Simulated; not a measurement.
# How long does CCSD(T) take for BSiH2SCl?

BSiH2SCl (SMILES ClB1[SiH2]S1) has 6 atoms, and is taken here as neutral and with spin multiplicity 1. A run at the CCSD(T)/def2-TZVPP level (185 basis functions) took 40 s, on 2 threads of an Arm Neoverse V1.

Neighbour distances include: Si–S 2.18 Å, B–Cl 1.72 Å, B–S 1.77 Å, B–Si 1.93 Å. Single points, computed with an electronic-structure code. Each run used 2 threads of an Arm Neoverse V1.

| Method | Basis | Energy (hartree) | Correlation energy (hartree) | HOMO–LUMO gap (eV) | Dipole (D) | Wall time | Notes |
| --- | --- | --- | --- | --- | --- | --- | --- |
| BLYP-D4 | def2-TZVPP (185 functions) | −1174.02804 | – | 3.64 | – | 2.0 s |  |
| revPBE-D4 | def2-TZVPP (185 functions) | −1173.83296 | – | 3.61 | – | 2.1 s |  |
| B97M-V | def2-TZVPP (185 functions) | −1173.75925 | – | 4.10 | – | 9.0 s |  |
| r²SCAN-D4 | def2-TZVPP (185 functions) | −1173.93975 | – | 3.99 | 1.19 | 5.5 s | also forces |
| CAM-B3LYP-D4 | def2-TZVPP (185 functions) | −1174.04708 | – | 8.00 | – | 3.7 s |  |
| HSE06-D4 | def2-TZVPP (185 functions) | −1173.57275 | – | 4.79 | – | 3.5 s |  |
| PBE0-D4 | def2-TZVPP (185 functions) | −1173.59636 | – | 5.56 | – | 3.0 s |  |
| PBE-QIDH | def2-TZVPP (185 functions) | −1173.32948 | – | – | – | 5.5 s | 16 frozen orbitals |
| MP2 | def2-QZVPP (327 functions) | −1172.56219 | −0.62422 | – | – | 15 s | 16 frozen orbitals |
| RPA@PBE | def2-TZVPP (185 functions) | −1172.83697 | −0.98328 | – | – | 4.2 s | 16 frozen orbitals |
| CCSD(T) | def2-TZVPP (185 functions) | −1172.55606 | −0.65120 | – | – | 40 s | 16 frozen orbitals |

On like hardware and at like settings, PBE-QIDH/def2-TZVPP took about 2.8 times as long as BLYP-D4/def2-TZVPP, RPA@PBE/def2-TZVPP about 2.1 times and CCSD(T)/def2-TZVPP about 20 times. No ratio to BLYP-D4/def2-TZVPP is drawn for r²SCAN-D4/def2-TZVPP or MP2/def2-QZVPP, since the runs differ in settings.

The CCSD(T)/def2-TZVPP run was launched with `dft run in.yaml --threads 2 --pin off --events-out ev --progress --plain --max-ram 4352MiB`.

Each time is the wall time of a single run on a shared host, where other jobs can slow it. The program was a development build of December 2026, and later builds may differ in speed. Unless noted, its times include a search for a lower state from other starts. Results belong to these settings; their convergence is not shown here.
